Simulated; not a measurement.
# What r²SCAN and CCSD(T) cost for C2H2LiNaSi

C2H2LiNaSi has 7 atoms, and is taken here as neutral and with spin multiplicity 1. A run at the CCSD(T)/def2-TZVP level (157 basis functions) took 26 s, on 2 threads of an Arm Neoverse V2.

Neighbour distances include: Si–C 1.88 Å, Na–C 2.31 to 2.43 Å, Li–Si 2.54 Å, C–C 1.27 Å. Single points, computed with an electronic-structure code. Hardware for each run: 2 threads of an Arm Neoverse V2.
- PBE0 (def2-TZVPD, 187 functions; also forces): 4.8 s; energy −536.36164 hartree, HOMO–LUMO gap 3.07 eV, dipole 6.58 D
- CCSD(T) (def2-TZVP, 157 functions; 8 frozen orbitals): 26 s; energy −535.81160 hartree, correlation energy −0.69527 hartree

No cost ratio is given, since the runs differ in settings.

Another geometry was used too. Neighbour distances include: Si–C 1.91 Å, Na–C 2.19 to 2.40 Å, Li–Si 2.44 Å, C–C 1.24 Å. Single point, computed with an electronic-structure code. Settings: def2-SVP (80 functions); no search from other starts. r²SCAN-D4 took 1.4 s on 2 threads of an Arm Neoverse V2. Result: energy −536.33637 hartree.

The CCSD(T)/def2-TZVP run was launched with `dft run input.yaml --threads 2 --pin off --max-ram 4350MiB --events-out events.jsonl --progress --plain --runs-dir runs`.

Each time is the wall time of a single run on a host shared with other jobs, which makes it rough. The times of the program are those of a development build of December 2026. Unless noted, its times include a search for a lower state from other starts. The results hold for the settings shown, and need not be converged.
